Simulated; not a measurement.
# What PBE and PBE0 cost for Ge2F4

Ge2F4 has 6 atoms, and is taken here as neutral and with spin multiplicity 3, which need not be its ground state. A run at the PBE0-D4/def2-TZVP level (220 basis functions) took 10 s, on 4 threads of an Arm Neoverse V2. Every run below took under a minute.

Neighbour distances: Ge–F 1.77 to 2.01 Å. Single points, run with an electronic-structure code. Settings: def2-TZVP (220 functions); unrestricted; no search from other starts. Each one ran with 4 threads of an Arm Neoverse V2.

| Method | Energy (hartree) | Wall time | Notes |
| --- | --- | --- | --- |
| PBE-D4 | −4552.61935 | 4.8 s | started from an earlier run |
| r²SCAN-D4 | −4553.42162 | 12 s | started from an earlier run |
| PBE0-D4 | −4552.68921 | 10 s |  |

No ratio to PBE-D4 is drawn for r²SCAN-D4 or PBE0-D4, because of different settings or a start from an earlier run.

The PBE0-D4 run was launched with `dft run in.yaml --threads 4 --pin off --events-out ev --progress --plain --max-ram 4787MiB`.

Times are wall-clock times, each measured once on a shared host, where other jobs can slow it. The times of the program are those of a development build of December 2026. Results belong to these settings; their convergence is not shown here.
